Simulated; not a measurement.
# C2H6MoOS2: results and run times by method

C2H6MoOS2 has 12 atoms, and is taken here as neutral and with spin multiplicity 3, which need not be its ground state. A run at the CCSD(T)/def2-SVP level (139 basis functions) needed 4.1 min, on 2 threads of an Intel Xeon Platinum 8488C (Sapphire Rapids). Every run below took under five minutes.

Neighbour distances include: Mo–S 2.18 Å, Mo–O 1.84 Å, Mo–C 2.08 Å, C–O 1.40 Å. Single points, run with an electronic-structure code. Settings: unrestricted; core potential. Each one ran with 2 threads of an Intel Xeon Platinum 8488C (Sapphire Rapids).
- MP2 (def2-TZVPP, 317 functions; 13 frozen orbitals): 4.0 min; energy −1018.25470 hartree, correlation energy −1.46015 hartree
- CCSD(T) (def2-SVP, 139 functions; 13 frozen orbitals): 4.1 min; energy −1017.49567 hartree, correlation energy −1.18541 hartree

No ratio is drawn from the two times, since the runs differ in settings. ⟨S²⟩ of the unrestricted determinant reaches 2.29, against 2.00 for a pure spin state. The T1 diagnostic reaches 0.066, so coupled cluster is less dependable here than usual.

Another geometry was used too. Neighbour distances include: Mo–S 2.10 Å, Mo–O 1.83 Å, Mo–C 2.09 Å, C–O 1.40 Å. Single points with forces, computed with an electronic-structure code. Settings: unrestricted. Each run used 4 threads of an AMD EPYC 9R45 (Zen 5).
- r²SCAN50 (def2-mTZVP, 157 functions; core potential): 14 s; energy −1019.44474 hartree, dipole 2.31 D
- B2GP-PLYP (cc-pVTZ-DK, 319 functions; 27 frozen orbitals): 86 s; energy −5001.10729 hartree

No ratio is drawn from the two times, since the runs differ in settings.

The CCSD(T)/def2-SVP run was launched with `dft run input.yaml --threads 2 --pin off --max-ram 6090MiB --events-out events.jsonl --progress --plain --runs-dir runs`.

Each time is the wall time of a single run on a host shared with other jobs, which makes it rough. The program was a development build of December 2026, and later builds may differ in speed. Unless noted, its times include a search for a lower state from other starts. The results hold for the settings shown, and need not be converged.
